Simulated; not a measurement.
How long does CCSD(T) take for C2H9NSi3?

C2H9NSi3 (SMILES C#C[SiH]([SiH3])[SiH2]N) has 15 atoms, and is taken here as neutral and with spin multiplicity 1. A run at the CCSD(T)/def2-SVP level (141 basis functions) finished in 18 s, on 2 threads of an Intel Xeon Platinum 8375C (Ice Lake). Every run below took under a minute.

Neighbour distances include: Si–Si 2.35 to 2.36 Å, Si–N 1.74 Å, Si–C 1.84 Å, C–C 1.22 Å. Single points, run with an electronic-structure code. Each run used 2 threads of an Intel Xeon Platinum 8375C (Ice Lake).

Method   Basis                       Energy (hartree)  Correlation energy (hartree)  Wall time  Notes
MP2      def2-TZVPP (345 functions)  −1003.16687       −0.88824                      13 s       18 frozen orbitals
CCSD(T)  def2-SVP (141 functions)    −1002.63315       −0.82238                      18 s       18 frozen orbitals

No ratio is drawn from the two times, since the runs differ in settings.

Another geometry was used too. Neighbour distances include: Si–Si 2.32 to 2.33 Å, Si–N 1.73 Å, Si–C 1.86 Å, C–C 1.20 Å. Single point, computed with an electronic-structure code. Settings: def2-SVP (141 functions); no search from other starts. r²SCAN-D4 took 1.9 s on 2 threads of an Intel Xeon Platinum 8375C (Ice Lake). Result: energy −1004.27073 hartree, HOMO–LUMO gap 4.98 eV.

The CCSD(T)/def2-SVP run was launched with:
    dft run input.yaml --threads 2 --pin off --max-ram 5220MiB --events-out events.jsonl --progress --plain --runs-dir runs

Times are wall-clock times, each measured once on a host shared with other jobs, which makes it rough. The program was a development build of December 2026, and later builds may differ in speed. Unless noted, its times include a search for a lower state from other starts. Results belong to these settings; their convergence is not shown here.
